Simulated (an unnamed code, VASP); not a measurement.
# The cost of calculations on Be2Sb3P

The system is a crystal of composition Be2Sb3P. A relaxation of cell and atoms at the r²SCAN+rVV10 level (6 atoms, 6×6×2 k mesh) needed 1.7 min in the unnamed code, on 2 threads of an AMD EPYC 7R13 (Zen 3).

Starting cell: 6 atoms, space group P3m1, edges of 4.064, 4.064 and 9.908 Å, angles of 90°, 90° and 120°, 23.62 Å³ per atom. Relaxation of cell and atoms, computed with the unnamed code. Settings: plane waves to 500 eV with PAW; a 6×6×2 k mesh; no spin polarisation. r²SCAN+rVV10 took 1.7 min on 2 threads of an AMD EPYC 7R13 (Zen 3). Result: relaxed volume 24.08 Å³/atom, no gap.

Another cell: 12 atoms, edges of 4.069, 7.637 and 9.137 Å, angles of 90.2°, 89.8° and 117.9°, 20.92 Å³ per atom. Single point with forces and stress, run with VASP 6.6.1. Settings: plane waves to 520 eV with PAW (Be, P, Sb); a 6×6×2 k mesh; no spin polarisation; PBEsol. Result: no gap, pressure 0.3 GPa, largest force 0.071 eV/Å.

The r²SCAN+rVV10 run was launched with `dft run input.yaml --threads 2 --pin off --max-ram 29491MiB --backend cpu --events-out ev --progress --plain --runs-dir out`.

Each time is the wall time of a single run on a host shared with other jobs, which makes it rough. The unnamed code was a development build of December 2026, and later builds may differ in speed. Results belong to these settings; their convergence is not shown here.
